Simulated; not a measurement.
# The cost of calculations on TlGaBr4

The system is a crystal of composition TlGaBr4. A run at the r²SCAN level (6 atoms, 4×4×4 k mesh) finished in 16 s, on 1 thread of an Arm Neoverse V2. Every run below took under a minute.

Starting cell: 6 atoms, space group P-43m, edges of 6.352 Å, angles of 90°, 42.72 Å³ per atom. Relaxation of cell and atoms, computed with an electronic-structure code. Settings: plane waves to 420 eV with PAW; a 4×4×4 k mesh; no spin polarisation. PBE took 33 s on 1 thread of an Arm Neoverse V2. Result: relaxed volume 44.80 Å³/atom, gap 2.91 eV.

Another cell: 6 atoms, space group P-43m, edges of 6.454 Å, angles of 90°, 44.80 Å³ per atom. Single point with forces and stress, run with an electronic-structure code. Settings: plane waves to 500 eV with PAW; a 4×4×4 k mesh; no spin polarisation. r²SCAN took 16 s on 1 thread of an Arm Neoverse V2. Result: gap 3.43 eV, pressure −0.8 GPa, largest force 0.242 eV/Å.

The r²SCAN run was launched with `dft run input.yaml --threads 1 --pin off --max-ram 2560MiB --backend cpu --events-out ev --progress --plain --runs-dir out`.

Each time is the wall time of a single run on a host shared with other jobs, which makes it rough. The times of the program are those of a development build of December 2026. Gaps are read on the k mesh, which can miss the band edges. The results hold for the settings shown, and need not be converged.
